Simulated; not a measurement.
# How long does r²SCAN take for InSiNH6?

InSiNH6 (SMILES [NH3+][InH2-][SiH]) has 9 atoms, and is taken here as neutral and with spin multiplicity 1. A run at the r²SCAN-D4/def2-SVP level (88 basis functions) needed 1.8 s, on 2 threads of an Arm Neoverse V2. Every run below took under ten seconds.

Neighbour distances include: In–Si 2.60 Å, In–N 2.56 Å, In–H 1.79 to 1.81 Å, Si–H 1.51 Å. Single points, run with an electronic-structure code. Each one ran with 2 threads of an Arm Neoverse V2.
- r²SCAN-D4 (def2-SVP, 88 functions; no search from other starts; core potential): 1.8 s; energy −537.77018 hartree, HOMO–LUMO gap 1.51 eV
- HF (STO-3G, 47 functions): 0.34 s; energy −6025.60100 hartree

No ratio is drawn from the two times, since the runs differ in settings.

The r²SCAN-D4/def2-SVP run was launched with `dft run input.yaml --threads 2 --pin off --max-ram 4350MiB --events-out events.jsonl --progress --plain --runs-dir runs`.

Times are wall-clock times, each measured once on a host shared with other jobs, which makes it rough. The program was a development build of December 2026, and later builds may differ in speed. Unless noted, its times include a search for a lower state from other starts. Results belong to these settings; their convergence is not shown here.
